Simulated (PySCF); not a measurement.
# C4H7ClGe at 2 levels of theory: results, times and hardware

C4H7ClGe (SMILES C=[CH][GeH]([Cl])[CH]=C) has 13 atoms, and is taken here as neutral and with spin multiplicity 1. A run at the B3LYP-D3(BJ)/def2-TZVP level (251 basis functions) finished in 54 s in PySCF, on 1 thread of an Intel Xeon at 2.5 GHz. Every run below took under a minute.

Neighbour distances include: Ge–Cl 2.18 Å, Ge–C 1.93 Å, C–C 1.34 Å, Ge–H 1.54 Å. Single points, computed with PySCF 2.14.0 (with in-house routines). Settings: density fitting. Each run used 1 thread of an Intel Xeon at 2.5 GHz.

| Method | Basis | Energy (hartree) | HOMO–LUMO gap (eV) | Dipole (D) | Wall time |
| --- | --- | --- | --- | --- | --- |
| PBE-D3(BJ) | cc-pVDZ (136 functions) | −2693.09646 | 4.87 | 2.67 | 50 s |
| B3LYP-D3(BJ) | def2-TZVP (251 functions) | −2693.99668 | 6.55 | 2.66 | 54 s |

No cost ratio is given, since the runs differ in settings.

Times are wall-clock times, each measured once on a shared host, where other jobs can slow it. Results belong to these settings; their convergence is not shown here.
